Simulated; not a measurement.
# What PBE and r²SCAN cost for BeCl2

The system is a crystal of composition BeCl2. A run at the r²SCAN level (6 atoms, 12×12×2 k mesh) needed 8.6 s, on 2 threads of an Arm Neoverse V1. Every run below took under ten seconds.

Cell: 6 atoms, space group P6_3/mmc, edges of 3.189, 3.189 and 12.057 Å, angles of 90°, 90° and 120°, 17.70 Å³ per atom. Single points with forces, stress and bands on a path, computed with an electronic-structure code. Settings: a 12×12×2 k mesh; no spin polarisation. Each run used 2 threads of an Arm Neoverse V1.
- PBE (plane waves to 420 eV with PAW): 3.2 s; gap 4.28 eV, pressure 1.5 GPa, largest force 0.058 eV/Å
- r²SCAN (plane waves to 500 eV with PAW): 8.6 s; gap 4.82 eV, pressure 0.8 GPa, largest force 0.045 eV/Å

No cost ratio is given, since the runs differ in settings.

The r²SCAN run was launched with `dft run input.yaml --threads 2 --pin off --max-ram 3686MiB --backend cpu --events-out ev --progress --plain --runs-dir out`.

Times are wall-clock times, each measured once on a host shared with other jobs, which makes it rough. The program was a development build of December 2026, and later builds may differ in speed. Gaps are read on the k mesh, which can miss the band edges. The results hold for the settings shown, and need not be converged.
